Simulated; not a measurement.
# GeSi2H5: results and run times by method

GeSi2H5 has 8 atoms, and is taken here with a charge of +1 and with spin multiplicity 1. A run at the CCSD(T)/def2-TZVP level (152 basis functions) needed 20 s, on 2 threads of an Intel Xeon Platinum 8259CL (Cascade Lake). Every run below took under a minute.

Neighbour distances: Ge–Si 2.50 Å, Si–Si 2.53 Å, Si–H 1.50 to 1.70 Å. Single points, computed with an electronic-structure code. Each one ran with 2 threads of an Intel Xeon Platinum 8259CL (Cascade Lake).
- PBE0 (def2-TZVPD, 185 functions; also forces): 6.9 s; energy −2658.18465 hartree, HOMO–LUMO gap 3.57 eV
- CCSD(T) (def2-TZVP, 152 functions; 19 frozen orbitals): 20 s; energy −2656.37211 hartree, correlation energy −0.51433 hartree

No ratio is drawn from the two times, since the runs differ in settings.

The CCSD(T)/def2-TZVP run was launched with `dft run input.yaml --threads 2 --pin off --max-ram 4350MiB --events-out events.jsonl --progress --plain --runs-dir runs`.

Each time is the wall time of a single run on a shared host, where other jobs can slow it. The program was a development build of December 2026, and later builds may differ in speed. Unless noted, its times include a search for a lower state from other starts. Results belong to these settings; their convergence is not shown here.
